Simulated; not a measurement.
Timings for C5H12O2: PBE, CCSD(T) and more

C5H12O2 has 19 atoms, and is taken here with a charge of +1 and with spin multiplicity 2. A run at the CCSD(T)/def2-TZVPP level (385 basis functions) needed 6.5 min, on one NVIDIA H100 GPU and 2 threads of an AMD EPYC 7R13 (Zen 3).

Neighbour distances: C–O 1.40 to 1.43 Å, C–C 1.52 Å, O–H 0.96 Å, C–H 1.09 to 1.10 Å. Single points, computed with an electronic-structure code. Settings: unrestricted. Hardware for each run: one NVIDIA H100 GPU and 2 threads of an AMD EPYC 7R13 (Zen 3).

Method     Basis                       Energy (hartree)  Correlation energy (hartree)  Wall time  Notes
PBE-D4     def2-TZVPP (385 functions)  −347.57448        –                             29 s
r²SCAN-D4  def2-TZVPP (385 functions)  −347.79839        –                             27 s
B3LYP-D4   def2-TZVPP (385 functions)  −348.01036        –                             20 s
PBE0-D4    def2-TZVPP (385 functions)  −347.58867        –                             16 s
ωB97M-V    def2-TZVPP (385 functions)  −347.81295        –                             30 s
B2PLYP     def2-TZVPP (385 functions)  −347.68031        –                             14 s       7 frozen orbitals
MP2        def2-QZVPP (759 functions)  −347.24835        −1.38821                      56 s       7 frozen orbitals
CCSD(T)    def2-TZVPP (385 functions)  −347.27426        −1.43011                      6.5 min    7 frozen orbitals

No ratio to PBE-D4/def2-TZVPP is drawn for the higher levels, because of different settings or searches for a lower state. The T1 diagnostic reaches 0.047, so coupled cluster is less dependable here than usual.

The CCSD(T)/def2-TZVPP run was launched with:
    dft run in.yaml --threads 2 --pin off --events-out ev --progress --plain --max-ram 32768MiB --backend cuda --devices 0, --max-vram 18GiB

Each time is the wall time of a single run on a shared host, where other jobs can slow it. Other jobs may have used the GPU too. The times of the program are those of a development build of December 2026. Unless noted, its times include a search for a lower state from other starts. The results hold for the settings shown, and need not be converged.
